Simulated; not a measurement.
# Timings for LiAlSiNH5: PBE, CCSD(T) and more

LiAlSiNH5 has 9 atoms, and is taken here as neutral and with spin multiplicity 1. A run at the CCSD(T)/def2-TZVPP level (204 basis functions) took 53 s, on 2 threads of an Arm Neoverse V1. Every run below took under a minute.

Neighbour distances include: Al–Si 2.43 Å, Si–N 1.94 Å, Al–N 1.96 Å, Li–Si 2.42 Å. Single points, run with an electronic-structure code. Settings: def2-TZVPP (204 functions). Hardware for each run: 2 threads of an Arm Neoverse V1.

| Method | Energy (hartree) | Correlation energy (hartree) | HOMO–LUMO gap (eV) | Wall time | Notes |
| --- | --- | --- | --- | --- | --- |
| PBE-D4 | −596.88538 | – | – | 2.7 s |  |
| r²SCAN-D4 | −597.17119 | – | – | 6.0 s |  |
| B3LYP-D4 | −597.32597 | – | – | 3.4 s |  |
| PBE0-D4 | −596.94440 | – | 3.78 | 3.7 s |  |
| ωB97M-V | −597.18094 | – | – | 13 s |  |
| CCSD(T) | −596.24914 | −0.54279 | – | 53 s | 11 frozen orbitals |

On like hardware and at like settings, r²SCAN-D4 took about 2.3 times as long as PBE-D4, ωB97M-V about 4.7 times and CCSD(T) about 20 times.

The CCSD(T) run was launched with `dft run in.yaml --threads 2 --pin off --events-out ev --progress --plain --max-ram 4352MiB`.

Each time is the wall time of a single run on a host shared with other jobs, which makes it rough. The times of the program are those of a development build of December 2026. Unless noted, its times include a search for a lower state from other starts. The results hold for the settings shown, and need not be converged.
